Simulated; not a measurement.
How long does CCSD(T) take for GeSiH6SO?

GeSiH6SO (SMILES O[SiH2][S][GeH3]) has 10 atoms, and is taken here as neutral and with spin multiplicity 1. A run at the CCSD(T)/def2-TZVPP level (247 basis functions) finished in 73 s, on 4 threads of an Intel Xeon Platinum 8581C (Emerald Rapids). Every run below took under five minutes.

Neighbour distances include: Ge–S 2.23 Å, Si–S 2.13 Å, Si–O 1.64 Å, Ge–H 1.53 to 1.54 Å. Single points, computed with an electronic-structure code. Each one ran with 4 threads of an Intel Xeon Platinum 8581C (Emerald Rapids).

Method      Basis                       Energy (hartree)  Correlation energy (hartree)  HOMO–LUMO gap (eV)  Dipole (D)  Wall time  Notes
LDA         def2-TZVPP (247 functions)  −2837.39461       –                             4.98                –           0.85 s
revPBE-D4   def2-TZVPP (247 functions)  −2843.36724       –                             5.21                –           1.1 s
B97M-V      def2-TZVPP (247 functions)  −2843.08606       –                             5.80                –           3.9 s
r²SCAN-D4   def2-TZVPP (247 functions)  −2843.57125       –                             5.72                2.06        2.5 s      also forces
HSE06-D4    def2-TZVPP (247 functions)  −2843.05123       –                             6.47                –           2.3 s
PBE0-D4     def2-TZVPP (247 functions)  −2843.06898       –                             7.24                –           2.1 s
r²SCANh-D4  def2-TZVPP (247 functions)  −2843.55604       –                             6.47                –           3.0 s
PBE-QIDH    def2-TZVPP (247 functions)  −2842.55839       –                             –                   –           3.4 s      20 frozen orbitals
MP2         def2-QZVPP (466 functions)  −2841.52452       −1.11398                      –                   –           20 s       20 frozen orbitals
RPA@PBE     def2-TZVPP (247 functions)  −2841.60532       −1.33371                      –                   –           2.8 s      20 frozen orbitals
CCSD(T)     def2-TZVPP (247 functions)  −2841.22329       −0.87928                      –                   –           73 s       20 frozen orbitals

On like hardware and at like settings, PBE-QIDH/def2-TZVPP took about 2.9 times as long as revPBE-D4/def2-TZVPP, RPA@PBE/def2-TZVPP about 2.4 times and CCSD(T)/def2-TZVPP about 63 times. No ratio to revPBE-D4/def2-TZVPP is drawn for r²SCAN-D4/def2-TZVPP or MP2/def2-QZVPP, since the runs differ in settings.

Another geometry was used too. Neighbour distances include: Ge–S 2.23 Å, Si–S 2.11 Å, Si–O 1.65 Å, Ge–H 1.53 to 1.54 Å. Single points, computed with an electronic-structure code.

Method   Basis                       Energy (hartree)  Correlation energy (hartree)  HOMO–LUMO gap (eV)  Dipole (D)  Wall time  Hardware                                            Notes
PBE-D4   def2-TZVPP (247 functions)  −2842.94696       –                             5.14                2.09        4.1 s      2 threads, AMD EPYC 7R13 (Zen 3)                    also forces
MP2      def2-QZVPP (466 functions)  −2841.52387       −1.11413                      –                   –           3.5 s      1 × NVIDIA H100 + 2 threads, AMD EPYC 7R13 (Zen 3)  20 frozen orbitals
CCSD(T)  def2-TZVPP (247 functions)  −2841.22263       −0.87935                      –                   –           3.1 s      1 × NVIDIA H100 + 2 threads, AMD EPYC 7R13 (Zen 3)  20 frozen orbitals

No ratio to PBE-D4/def2-TZVPP is drawn for MP2/def2-QZVPP or CCSD(T)/def2-TZVPP, since the runs differ in hardware and settings.

Neighbour distances at the start include: Ge–S 2.21 Å, Si–S 2.14 Å, Si–O 1.63 Å, Ge–H 1.50 Å. Geometry optimisation, run with an electronic-structure code. Settings: def2-TZVP (189 functions). PBE0-D4 took 28 s on one NVIDIA H100 GPU and 2 threads of an AMD EPYC 7R13 (Zen 3). Result: energy −2843.06555 hartree, dipole 2.22 D.

The CCSD(T)/def2-TZVPP (CPU) run was launched with:
    dft run in.yaml --threads 4 --pin off --events-out ev --progress --plain --max-ram 10444MiB

Times are wall-clock times, each measured once on a host shared with other jobs, which makes it rough. Other jobs may have used the GPU too. The program was a development build of December 2026, and later builds may differ in speed. Unless noted, its times include a search for a lower state from other starts. Results belong to these settings; their convergence is not shown here.
